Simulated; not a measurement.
# How long does MP2 take for SiH3OF?

SiH3OF has 6 atoms, and is taken here with a charge of +1 and with spin multiplicity 2. A run at the MP2/def2-TZVPP level (146 basis functions) took 9.9 s, on 1 thread of an Arm Neoverse V1. Every run below took under a minute.

Neighbour distances: Si–F 1.58 Å, Si–O 1.61 Å, Si–H 1.55 to 1.56 Å, O–H 0.98 Å. Single points, run with an electronic-structure code. Settings: def2-TZVPP (146 functions); unrestricted. Each run used 1 thread of an Arm Neoverse V1.
- PBE: 4.5 s; energy −465.83356 hartree
- HF: 5.4 s; energy −464.78429 hartree
- B3LYP: 6.0 s; energy −466.17652 hartree
- ωB97M-V: 17 s; energy −466.07446 hartree
- MP2 (7 frozen orbitals): 9.9 s; energy −465.38342 hartree, correlation energy −0.59912 hartree

No ratio to PBE is drawn for B3LYP, ωB97M-V or MP2, because of searches for a lower state.

The MP2 run was launched with `dft run molecule.yaml --threads 1 --pin off --max-ram 3480MiB --events-out events.jsonl --progress --plain --runs-dir runs`.

Times are wall-clock times, each measured once on a host shared with other jobs, which makes it rough. The times of the program are those of a development build of December 2026. Unless noted, its times include a search for a lower state from other starts. The results hold for the settings shown, and need not be converged.
